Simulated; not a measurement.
Ti3Se4: results and run times by method

The system is a crystal of composition Ti3Se4. A relaxation of cell and atoms at the r²SCAN level (14 atoms, 6×6×10 k mesh) took 5.0 min, on 4 threads of an Arm Neoverse V1. Every run below took under ten minutes.

Starting cell: 14 atoms, space group P6_3/m, edges of 9.901, 9.901 and 3.576 Å, angles of 90°, 90° and 120°, 21.69 Å³ per atom. Relaxations of cell and atoms, computed with an electronic-structure code. Settings: a 6×6×10 k mesh; no spin polarisation. Hardware for each run: 4 threads of an Arm Neoverse V1.

Method  Basis        Relaxed volume (Å³/atom)  Gap (eV)  Wall time
PBE     PAW, 420 eV  21.76                     none      3.4 min
r²SCAN  PAW, 500 eV  21.67                     none      5.0 min

No cost ratio is given, since the runs differ in settings.

The r²SCAN run was launched with:
    dft run input.yaml --threads 4 --pin off --max-ram 8192MiB --backend cpu --events-out ev --progress --plain --runs-dir out

Times are wall-clock times, each measured once on a host shared with other jobs, which makes it rough. The times of the program are those of a development build of December 2026. The results hold for the settings shown, and need not be converged.
